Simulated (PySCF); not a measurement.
# What OPBE and PBE0 cost for C10H12

C10H12 has 22 atoms, and is taken here as neutral and with spin multiplicity 1. An NMR calculation at the PBE0/pcSseg-1 level (230 basis functions) needed 38 s in PySCF, on 1 thread of an Arm Neoverse V2.

Neighbour distances: C–C 1.33 to 1.50 Å, C–H 1.08 to 1.09 Å. NMR calculations, computed with PySCF 2.14.0 (with in-house routines). Settings: pcSseg-1 (230 functions); density fitting. Hardware for each run: 1 thread of an Arm Neoverse V2.

| Method | Mean C shielding (ppm) | Mean H shielding (ppm) | HOMO–LUMO gap (eV) | Wall time |
| --- | --- | --- | --- | --- |
| OPBE | 80.5 | 27.29 | 3.76 | 55 s |
| PBE0 | 73.7 | 27.35 | 5.59 | 38 s |

At the same numerical settings on the same kind of machine, PBE0 took about 0.69 times as long as OPBE. A ratio under one can come from fewer iterations or a quieter host.

Each time is the wall time of a single run on a shared host, where other jobs can slow it. Results belong to these settings; their convergence is not shown here.
